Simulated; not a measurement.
# Timings for Mg4SeS3: PBE, HSE06 and more

The system is a crystal of composition Mg4SeS3. A run at the HSE06 level (8 atoms, 4×4×4 k mesh) finished in 3.2 min, on 4 threads of an Arm Neoverse V1. Every run below took under five minutes.

Cell: 8 atoms, space group R3m, edges of 13.454 Å, angles of 17.3°, 23.55 Å³ per atom. Single points with forces, stress and bands on a path, run with an electronic-structure code. Settings: no spin polarisation. Hardware for each run: 4 threads of an Arm Neoverse V1.

| Method | Basis | k mesh | Gap (eV) | Pressure (GPa) | Largest force (eV/Å) | Wall time | Notes |
| --- | --- | --- | --- | --- | --- | --- | --- |
| PBE | PAW, 420 eV | 8×8×8 | 2.77 | 1.1 | 0.044 | 18 s |  |
| r²SCAN | PAW, 500 eV | 8×8×8 | 3.42 | 0.0 | 0.000 | 31 s |  |
| HSE06 | PAW, 420 eV | 4×4×4 | 3.75 | 0.1 | 0.018 | 3.2 min | also fields on a grid |
| PBE0 | PAW, 420 eV | 4×4×4 | 4.43 | 0.1 | 0.020 | 3.1 min |  |

No ratio to PBE is drawn for r²SCAN, HSE06 or PBE0, since the runs differ in settings.

Starting cell: 8 atoms, space group R3m, edges of 13.546 Å, angles of 17.3°, 24.02 Å³ per atom. Relaxation of cell and atoms, run with an electronic-structure code. Settings: plane waves to 500 eV with PAW; a 6×6×6 k mesh; no spin polarisation. r²SCAN took 50 s on 4 threads of an Arm Neoverse V1. Result: relaxed volume 23.55 Å³/atom, gap 3.42 eV.

The HSE06 run was launched with `dft run input.yaml --threads 4 --pin off --max-ram 5529MiB --backend cpu --events-out ev --progress --plain --runs-dir out`.

Each time is the wall time of a single run on a host shared with other jobs, which makes it rough. The times of the program are those of a development build of December 2026. Gaps are read on the k mesh, which can miss the band edges. Results belong to these settings; their convergence is not shown here.
